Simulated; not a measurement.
InAl15P16 at 2 levels of theory: results, times and hardware

The system is a periodic cell of composition InAl15P16. A run at the HSE06+SOC level (128 atoms, 1×1×1 k mesh) needed 8.4 min, on one NVIDIA GB200 GPU and 8 threads of an Arm Neoverse V2.

Cell: 128 atoms, space group P1, edges of 15.539 Å, angles of 60°, 20.73 Å³ per atom. Single point with forces, populations and analysis of states, computed with an electronic-structure code. Settings: plane waves to 420 eV with PAW; a 1×1×1 k mesh; noncollinear spin. HSE06+SOC took 8.4 min on one NVIDIA GB200 GPU and 8 threads of an Arm Neoverse V2. Result: gap 2.25 eV, largest force 0.078 eV/Å.

Starting cell: 128 atoms, space group P1, edges of 15.541 Å, angles of 60°, 20.73 Å³ per atom. Relaxation of the atoms and part of the cell, computed with an electronic-structure code. Further output: populations. Settings: plane waves to 420 eV with PAW; a 1×1×1 shifted k mesh; no spin polarisation. PBEsol took 5.6 s on one NVIDIA GB200 GPU and 8 threads of an Arm Neoverse V2. Result: relaxed volume 20.73 Å³/atom, gap 2.02 eV.

The HSE06+SOC run was launched with:
    dft run in.yaml --threads 8 --pin off --max-ram 118750MiB --runs-dir r --events-out ev --progress --plain --backend cuda --devices 0, --max-vram 170GiB

Each time is the wall time of a single run on a host shared with other jobs, which makes it rough. Other jobs may have used the GPU too. The times of the program are those of a development build of December 2026. With spin, its times can include a search for a lower state. Gaps are read on the k mesh, which can miss the band edges. The results hold for the settings shown, and need not be converged.
